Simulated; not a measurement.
# ScSiN2H7O: results and run times by method

ScSiN2H7O (SMILES [NH2][Sc]([NH2])[O][SiH3]) has 12 atoms, and is taken here as neutral and with spin multiplicity 3, which need not be its ground state. A run at the CCSD(T)/def2-SVP level (126 basis functions) needed 2.6 min, on 2 threads of an Arm Neoverse V2. Every run below took under five minutes.

Neighbour distances include: Sc–O 1.92 Å, Sc–N 2.12 Å, Si–O 1.64 Å, Si–H 1.50 Å. Single points, run with an electronic-structure code. Settings: unrestricted. Each one ran with 2 threads of an Arm Neoverse V2.

| Method | Basis | Energy (hartree) | Correlation energy (hartree) | Wall time | Notes |
| --- | --- | --- | --- | --- | --- |
| MP2 | def2-TZVPP (297 functions) | −1237.79059 | −1.07062 | 1.8 min | 13 frozen orbitals |
| CCSD(T) | def2-SVP (126 functions) | −1237.19631 | −0.91506 | 2.6 min | 13 frozen orbitals |

No ratio is drawn from the two times, since the runs differ in settings.

Another geometry was used too. Neighbour distances include: Sc–O 1.90 Å, Sc–N 1.97 Å, Si–O 1.64 Å, Si–H 1.50 Å. Single point, computed with an electronic-structure code. Settings: def2-SVPD (177 functions); unrestricted. PBE0 took 18 s on 2 threads of an Arm Neoverse V2. Result: energy −1238.33425 hartree.

Another geometry was used too. Neighbour distances include: Sc–O 1.98 Å, Sc–N 2.07 to 2.08 Å, Si–O 1.57 Å, Si–H 1.48 Å. Single point, computed with an electronic-structure code. Settings: def2-SVP (126 functions); unrestricted; no search from other starts. r²SCAN-D4 took 8.4 s on 2 threads of an Arm Neoverse V2. Result: energy −1238.70131 hartree.

The CCSD(T)/def2-SVP run was launched with `dft run input.yaml --threads 2 --pin off --max-ram 6090MiB --events-out events.jsonl --progress --plain --runs-dir runs`.

Each time is the wall time of a single run on a host shared with other jobs, which makes it rough. The times of the program are those of a development build of December 2026. Unless noted, its times include a search for a lower state from other starts. The results hold for the settings shown, and need not be converged.
